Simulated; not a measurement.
What PBE and CCSD(T) cost for CH4ClFGeOS

CH4ClFGeOS (SMILES C[O][Ge]([F])([SH])[Cl]) has 10 atoms, and is taken here as neutral and with spin multiplicity 1. A run at the CCSD(T)/def2-TZVPP level (281 basis functions) finished in 13 s, on one NVIDIA H100 GPU and 2 threads of an AMD EPYC 7R13 (Zen 3).

Neighbour distances include: Ge–Cl 2.13 Å, Ge–S 2.18 Å, Ge–F 1.73 Å, Ge–O 1.75 Å. Single points, computed with an electronic-structure code. Each one ran with one NVIDIA H100 GPU and 2 threads of an AMD EPYC 7R13 (Zen 3).

Method     Basis                       Energy (hartree)  Correlation energy (hartree)  HOMO–LUMO gap (eV)  Dipole (D)  Wall time  Notes
PBE-D4     def2-TZVPP (281 functions)  −3150.33562       –                             4.89                1.69        5.5 s      also forces
r²SCAN-D4  def2-TZVPP (281 functions)  −3151.06714       –                             5.51                1.75        5.0 s      also forces
B3LYP-D4   def2-TZVPP (281 functions)  −3151.32151       –                             6.67                1.69        7.0 s      also forces
PBE0-D4    def2-TZVPP (281 functions)  −3150.46206       –                             7.27                –           3.7 s
ωB97X-V    def2-TZVPP (281 functions)  −3150.84186       –                             11.92               –           8.0 s
B2PLYP     def2-TZVPP (281 functions)  −3150.46982       –                             –                   –           7.5 s      22 frozen orbitals
MP2        def2-QZVPP (520 functions)  −3148.85309       −1.62210                      –                   –           12 s       22 frozen orbitals
CCSD(T)    def2-TZVPP (281 functions)  −3148.51424       −1.35955                      –                   –           13 s       22 frozen orbitals

No ratio to PBE-D4/def2-TZVPP is drawn for the higher levels, because of different settings or a GPU on a shared host.

The CCSD(T)/def2-TZVPP run was launched with:
    dft run in.yaml --threads 2 --pin off --events-out ev --progress --plain --max-ram 32768MiB --backend cuda --devices 0, --max-vram 18GiB

Each time is the wall time of a single run on a host shared with other jobs, which makes it rough. Other jobs may have used the GPU too. The times of the program are those of a development build of December 2026. Unless noted, its times include a search for a lower state from other starts. The results hold for the settings shown, and need not be converged.
